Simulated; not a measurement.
# Timings for Sn4S6F4: PBE, PBE-QIDH and more

Sn4S6F4 has 14 atoms, and is taken here with a charge of +1 and with spin multiplicity 2. A run at the PBE-QIDH/def2-TZVP level (546 basis functions) needed 27 s, on one NVIDIA H100 GPU and 2 threads of an AMD EPYC 7R13 (Zen 3), building on an earlier run. Every run below took under a minute.

Neighbour distances: Sn–S 2.44 Å, Sn–F 1.95 Å. Single points, computed with an electronic-structure code. Settings: def2-TZVP (546 functions); unrestricted; no search from other starts; density fitting; core potential. Hardware for each run: one NVIDIA H100 GPU and 2 threads of an AMD EPYC 7R13 (Zen 3).

| Method | Energy (hartree) | Wall time | Notes |
| --- | --- | --- | --- |
| PBE-D4 | −3644.82028 | 27 s | started from an earlier run |
| PBE0-D4 | −3644.98789 | 30 s |  |
| PBE-QIDH | −3643.58821 | 27 s | 50 frozen orbitals; started from an earlier run |

No ratio to PBE-D4 is drawn for PBE0-D4 or PBE-QIDH, because of different settings or a start from an earlier run. A busy host probably lengthened the runs of PBE-D4, PBE0-D4 and PBE-QIDH.

The PBE-QIDH run was launched with `dft run in.yaml --threads 2 --pin off --events-out ev --progress --plain --max-ram 32768MiB --backend cuda --devices 0, --max-vram 18GiB`.

Each time is the wall time of a single run on a shared host, where other jobs can slow it. Other jobs may have used the GPU too. The program was a development build of December 2026, and later builds may differ in speed. The results hold for the settings shown, and need not be converged.
